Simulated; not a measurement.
# C5H8SSe at 3 levels of theory: results, times and hardware

C5H8SSe (SMILES C[Se]C1=CCCS1) has 15 atoms, and is taken here as neutral and with spin multiplicity 1. A run at the CCSD(T)/def2-SVP level (160 basis functions) took 64 s, on 4 threads of an Arm Neoverse V1. Every run below took under five minutes.

Neighbour distances: C–Se 1.90 to 1.97 Å, C–S 1.79 to 1.85 Å, C–C 1.35 to 1.54 Å, C–H 1.09 to 1.11 Å. Single points, run with an electronic-structure code. Each run used 4 threads of an Arm Neoverse V1.

| Method | Basis | Energy (hartree) | Correlation energy (hartree) | Wall time | Notes |
| --- | --- | --- | --- | --- | --- |
| MP2 | def2-TZVPP (357 functions) | −2992.70863 | −1.28365 | 15 s | 19 frozen orbitals |
| CCSD(T) | def2-SVP (160 functions) | −2991.92581 | −1.15380 | 64 s | 19 frozen orbitals |

No ratio is drawn from the two times, since the runs differ in settings.

Another geometry was used too. Neighbour distances: C–Se 1.90 to 1.95 Å, C–S 1.77 to 1.83 Å, C–C 1.33 to 1.53 Å, C–H 1.08 to 1.10 Å. Single point, computed with an electronic-structure code. Settings: def2-SVP (160 functions); no search from other starts. r²SCAN-D4 took 2.8 s on 4 threads of an Arm Neoverse V1. Result: energy −2994.35856 hartree.

The CCSD(T)/def2-SVP run was launched with `dft run input.yaml --threads 4 --pin off --max-ram 7830MiB --events-out events.jsonl --progress --plain --runs-dir runs`.

Times are wall-clock times, each measured once on a shared host, where other jobs can slow it. The program was a development build of December 2026, and later builds may differ in speed. Unless noted, its times include a search for a lower state from other starts. The results hold for the settings shown, and need not be converged.
